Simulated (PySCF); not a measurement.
# The cost of calculations on C9H14F2

C9H14F2 (SMILES FC1CCC2CCCC1C2F) has 25 atoms, and is taken here as neutral and with spin multiplicity 1. An NMR calculation at the PBE0/pcSseg-1 level (257 basis functions) finished in 54 s in PySCF, on 2 threads of an Intel Xeon Platinum 8488C (Sapphire Rapids).

Neighbour distances: C–F 1.38 Å, C–C 1.52 to 1.53 Å, C–H 1.10 to 1.11 Å. NMR calculations, run with PySCF 2.14.0 (with in-house routines). Settings: pcSseg-1 (257 functions); density fitting. Each one ran with 2 threads of an Intel Xeon Platinum 8488C (Sapphire Rapids).

| Method | Mean C shielding (ppm) | Mean H shielding (ppm) | HOMO–LUMO gap (eV) | Wall time | Notes |
| --- | --- | --- | --- | --- | --- |
| B97-2 | 140.7 | 29.29 | 9.12 | 44 s |  |
| PBE0 | 141.4 | 29.18 | 9.33 | 54 s | also field gradients |

No cost ratio is given, since the runs differ in settings.

Times are wall-clock times, each measured once on a host shared with other jobs, which makes it rough. The results hold for the settings shown, and need not be converged.
